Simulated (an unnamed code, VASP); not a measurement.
# How long does r²SCAN take for PdTeI2?

The system is a crystal of composition PdTeI2. A relaxation of cell and atoms at the r²SCAN+rVV10 level (8 atoms, 6×6×6 k mesh) needed 66 s in the unnamed code, on 4 threads of an AMD EPYC 9R45 (Zen 5).

Starting cell: 8 atoms, space group I4_1/amd, edges of 7.603 Å, angles of 133.9°, 133.9° and 67.2°, 28.03 Å³ per atom. Relaxation of cell and atoms, computed with the unnamed code. Settings: plane waves to 500 eV with PAW; a 6×6×6 k mesh; no spin polarisation. r²SCAN+rVV10 took 66 s on 4 threads of an AMD EPYC 9R45 (Zen 5). Result: relaxed volume 29.45 Å³/atom, no gap.

The cell is the same as at the start above. Single point with forces and stress, computed with VASP 6.6.1. Settings: plane waves to 500 eV with PAW (I, Pd, Te); a 4×4×4 k mesh; no spin polarisation; PBEsol, with 1 MPI rank on an Intel Xeon. Result: no gap, pressure 0.0 GPa.

The r²SCAN+rVV10 run was launched with `dft run input.yaml --threads 4 --pin off --max-ram 4608MiB --backend cpu --events-out ev --progress --plain --runs-dir out`.

Each time is the wall time of a single run on a host shared with other jobs, which makes it rough. The times of the unnamed code are those of a development build of December 2026. Results belong to these settings; their convergence is not shown here.
